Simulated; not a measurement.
# Si2H4Cl3F at 2 levels of theory: results, times and hardware

Si2H4Cl3F has 10 atoms, and is taken here as neutral and with spin multiplicity 1. A geometry optimisation at the B3LYP-D4/cc-pVDZ level (124 basis functions) finished in 56 s, on 4 threads of an Arm Neoverse V1. Every run below took under five minutes.

Neighbour distances at the start: Si–Cl 2.08 to 2.10 Å, Si–Si 2.26 Å, Si–H 1.49 to 1.50 Å, F–H 0.93 Å. No bond of normal length joins Si2H3Cl3 and HF, which come within 1.97 Å. Geometry optimisation, run with an electronic-structure code. Settings: cc-pVDZ (124 functions). B3LYP-D4 took 56 s on 4 threads of an Arm Neoverse V1. Result: energy −2062.09079 hartree, dipole 1.31 D.

Neighbour distances at the start: Si–Cl 2.11 to 2.12 Å, Si–Si 2.24 Å, Si–H 1.45 Å, F–H 0.95 Å. No bond of normal length joins Si2H3Cl3 and HF, which come within 1.83 Å. Geometry optimisation, computed with an electronic-structure code. Settings: STO-3G (54 functions); unrestricted. r²SCAN took 1.8 min on 2 threads of an Arm Neoverse V1. Result: energy −2038.67661 hartree, dipole 5.31 D.

The B3LYP-D4/cc-pVDZ run was launched with `dft run input.yaml --threads 4 --pin off --max-ram 5120MiB --backend cpu --events-out ev --progress --plain --runs-dir out`.

Each time is the wall time of a single run on a shared host, where other jobs can slow it. The program was a development build of December 2026, and later builds may differ in speed. Unless noted, its times include a search for a lower state from other starts. The results hold for the settings shown, and need not be converged.
